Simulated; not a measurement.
Timings for Si2HOClF: r²SCAN, MP2 and more

Si2HOClF (SMILES F[SiH](Cl)O[Si]) has 6 atoms, and is taken here as neutral and with spin multiplicity 2. A run at the MP2/def2-TZVPP level (202 basis functions) took 16 s, on 2 threads of an Intel Xeon 6975P-C (Granite Rapids). Every run below took under a minute.

Neighbour distances: Si–Cl 2.04 Å, Si–F 1.61 Å, Si–O 1.64 to 1.68 Å, Si–H 1.47 Å. Single points, run with an electronic-structure code. Settings: unrestricted. Each one ran with 2 threads of an Intel Xeon 6975P-C (Granite Rapids).

Method   Basis                       Energy (hartree)  Correlation energy (hartree)  Dipole (D)  Wall time  Notes
PBE0     def2-TZVPD (221 functions)  −1214.53640       –                             1.22        22 s       also forces
MP2      def2-TZVPP (202 functions)  −1213.38582       −0.85461                      –           16 s       17 frozen orbitals
CCSD(T)  def2-SVP (87 functions)     −1212.62406       −0.69502                      –           10 s       17 frozen orbitals

No ratio to PBE0/def2-TZVPD is drawn for MP2/def2-TZVPP or CCSD(T)/def2-SVP, since the runs differ in settings.

Another geometry was used too. Neighbour distances: Si–Cl 2.00 Å, Si–F 1.61 Å, Si–O 1.59 to 1.66 Å, Si–H 1.44 Å. Single point, run with an electronic-structure code. Settings: def2-SVP (87 functions); unrestricted; no search from other starts. r²SCAN-D4 took 5.7 s on 2 threads of an Intel Xeon 6975P-C (Granite Rapids). Result: energy −1214.35005 hartree.

The MP2/def2-TZVPP run was launched with:
    dft run input.yaml --threads 2 --pin off --max-ram 4350MiB --events-out events.jsonl --progress --plain --runs-dir runs

Each time is the wall time of a single run on a shared host, where other jobs can slow it. The program was a development build of December 2026, and later builds may differ in speed. Unless noted, its times include a search for a lower state from other starts. Results belong to these settings; their convergence is not shown here.
